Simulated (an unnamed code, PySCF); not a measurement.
# How long does CCSD(T) take for C4H6BF3?

C4H6BF3 (SMILES CC(=CCF)B(F)F) has 14 atoms, and is taken here as neutral and with spin multiplicity 1. A run at the CCSD(T)/def2-SVP level (142 basis functions) needed 38 s in the unnamed code, on 4 threads of an Arm Neoverse V2.

Neighbour distances include: C–F 1.38 Å, B–F 1.33 Å, C–C 1.35 to 1.51 Å, B–C 1.55 Å. Single points, run with the unnamed code. Hardware for each run: 4 threads of an Arm Neoverse V2.

| Method | Basis | Energy (hartree) | Correlation energy (hartree) | Wall time | Notes |
| --- | --- | --- | --- | --- | --- |
| MP2 | def2-TZVPP (332 functions) | −479.77691 | −1.49317 | 9.0 s | 8 frozen orbitals |
| CCSD(T) | def2-SVP (142 functions) | −478.96299 | −1.25319 | 38 s | 8 frozen orbitals |

No ratio is drawn from the two times, since the runs differ in settings.

Another geometry was used too. Neighbour distances include: C–F 1.37 Å, B–F 1.32 Å, C–C 1.34 to 1.51 Å, B–C 1.55 Å. NMR calculation with field gradients, run with PySCF 2.14.0 (with in-house routines). Settings: pcSseg-1 (166 functions); density fitting; PBE0. Result: mean C shielding 87.2 ppm, mean H shielding 27.78 ppm, HOMO–LUMO gap 6.51 eV.

Another geometry was used too. Neighbour distances include: C–F 1.38 Å, B–F 1.32 Å, C–C 1.34 to 1.50 Å, B–C 1.56 Å. Single point, computed with the unnamed code. Settings: def2-SVP (142 functions); no search from other starts. r²SCAN-D4 took 1.9 s on 4 threads of an Arm Neoverse V2. Result: energy −479.91871 hartree.

The CCSD(T)/def2-SVP run was launched with `dft run input.yaml --threads 4 --pin off --max-ram 7830MiB --events-out events.jsonl --progress --plain --runs-dir runs`.

Each time is the wall time of a single run on a shared host, where other jobs can slow it. The times of the unnamed code are those of a development build of December 2026. Unless noted, its times include a search for a lower state from other starts. The results hold for the settings shown, and need not be converged.
